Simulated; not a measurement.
# What PBE and PBE0 cost for C6H4O

C6H4O (SMILES O=C=C1C=CC=C1) has 11 atoms, and is taken here as neutral and with spin multiplicity 1. A run at the PBE0-D4/def2-SVP level (118 basis functions) needed 0.86 s, on 4 threads of an Intel Xeon Platinum 8488C (Sapphire Rapids).

Neighbour distances: C–O 1.15 Å, C–C 1.33 to 1.45 Å, C–H 1.08 Å. Single points, run with an electronic-structure code. Hardware for each run: 4 threads of an Intel Xeon Platinum 8488C (Sapphire Rapids).

| Method | Basis | Energy (hartree) | Wall time | Notes |
| --- | --- | --- | --- | --- |
| LDA | def2-TZVPP | −303.68006 | 1.3 s |  |
| PBE-D4 | def2-TZVPP | −305.97199 | 2.0 s |  |
| r²SCAN-D4 | def2-TZVPP | −306.16369 | 2.9 s |  |
| B3LYP-D4 | def2-TZVPP | −306.34958 | 2.2 s |  |
| PBE0-D4 | def2-SVP (118 functions) | −305.64372 | 0.86 s |  |
| ωB97M-V | def2-TZVPP | −306.22138 | 5.6 s |  |
| B2PLYP | def2-TZVPP | −306.08120 | 5.0 s | 7 frozen orbitals |

With matching settings and hardware, r²SCAN-D4/def2-TZVPP took about 1.5 times as long as PBE-D4/def2-TZVPP, ωB97M-V/def2-TZVPP about 2.8 times and B2PLYP/def2-TZVPP about 2.5 times. No ratio to PBE-D4/def2-TZVPP is drawn for PBE0-D4/def2-SVP, since the runs differ in settings.

The PBE0-D4/def2-SVP run was launched with `dft run input.yaml --threads 4 --pin off --max-ram 10240MiB --backend cpu --events-out ev --progress --plain --runs-dir out`.

Each time is the wall time of a single run on a shared host, where other jobs can slow it. The program was a development build of December 2026, and later builds may differ in speed. Unless noted, its times include a search for a lower state from other starts. Results belong to these settings; their convergence is not shown here.
